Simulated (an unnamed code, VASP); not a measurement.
# How long does HSE06 take for TaN?

The system is a crystal of composition TaN. A run at the HSE06 level (2 atoms, 5×5×5 k mesh) needed 1.7 min in the unnamed code, on 2 threads of an Intel Xeon Platinum 8375C (Ice Lake).

Cell: 2 atoms, space group F-43m, edges of 3.523 Å, angles of 60°, 15.46 Å³ per atom. Single points with forces and stress, computed with the unnamed code. Settings: a 5×5×5 k mesh; no spin polarisation.

| Method | Basis | Gap (eV) | Pressure (GPa) | Wall time | Hardware | Notes |
| --- | --- | --- | --- | --- | --- | --- |
| PBE | all-electron LAPW | none | −25.8 | 5.3 s | 1 thread, Arm Neoverse V2 |  |
| r²SCAN | PAW, 500 eV | none | −29.7 | 3.2 s | 2 threads, Intel Xeon Platinum 8375C (Ice Lake) | also bands on a path |
| HSE06 | PAW, 420 eV | none | −31.5 | 1.7 min | 2 threads, Intel Xeon Platinum 8375C (Ice Lake) | also bands on a path |
| PBE0 | PAW, 420 eV | none | −31.7 | 11 s | 2 threads, Intel Xeon Platinum 8375C (Ice Lake) |  |
| r²SCAN0 | PAW, 500 eV | none | −33.7 | 14 s | 2 threads, Intel Xeon Platinum 8375C (Ice Lake) |  |

No ratio to PBE is drawn for the higher levels, since the runs differ in hardware and settings.

The starting cell is the same as above. Relaxations of cell and atoms, computed with VASP 6.6.1. Settings: a 9×9×9 k mesh; no spin polarisation. Each run used 1 MPI rank on an Intel Xeon Platinum 8259CL (Cascade Lake).

| Method | Basis | Relaxed volume (Å³/atom) | Gap (eV) | Notes |
| --- | --- | --- | --- | --- |
| PBEsol+U | PAW (N, Ta_sv_GW), 700 eV | 14.16 | none | U = 8 eV on Ta |
| r²SCAN-D3(BJ) | PAW (N, Ta_pv), 600 eV | 13.21 | none |  |

r²SCAN-D3(BJ) includes a first step with PBE.

The HSE06 run was launched with `dft run input.yaml --threads 2 --pin off --max-ram 5632MiB --backend cpu --events-out ev --progress --plain --runs-dir out`.

Each time is the wall time of a single run on a host shared with other jobs, which makes it rough. The unnamed code was a development build of December 2026, and later builds may differ in speed. The results hold for the settings shown, and need not be converged.
